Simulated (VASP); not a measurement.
# The cost of calculations on CsCu31O16

The system is a supercell of composition CsCu31O16. A run at the r²SCAN level (48 atoms, 2×2×2 k mesh) needed 24 min in VASP, on one NVIDIA H100 GPU and 4 MPI ranks on an AMD EPYC 7R13 (Zen 3).

Cell: 48 atoms, edges of 8.520 Å, angles of 90°, 12.88 Å³ per atom. Single points with forces and stress, computed with VASP 6.6.1. Settings: a 2×2×2 k mesh; no spin polarisation.
- PBE (plane waves to 520 eV with PAW (Cs_sv, Cu, O)): 27 min with 1 MPI rank on an Intel Xeon (Emerald Rapids); gap 0.62 eV, pressure 9.0 GPa, largest force 0.031 eV/Å
- r²SCAN (plane waves to 580 eV with PAW (Cs_sv, Cu, O); also field gradients): 24 min on one NVIDIA H100 GPU and 4 MPI ranks on an AMD EPYC 7R13 (Zen 3); gap 0.84 eV, pressure 4.7 GPa, largest force 0.251 eV/Å

No ratio is drawn from the two times, since the runs differ in hardware and settings. The time of r²SCAN includes a first step with PBE, which took 12 min. A busy host probably lengthened the run of r²SCAN.

Each step of the r²SCAN run was launched with `mpirun -np 4 vasp_std > vasp.out`.

Each time is the wall time of a single run on a host shared with other jobs, which makes it rough. Other jobs may have used the GPU too. Gaps lie between the cell's highest filled and lowest empty level on the k mesh. Results belong to these settings; their convergence is not shown here.
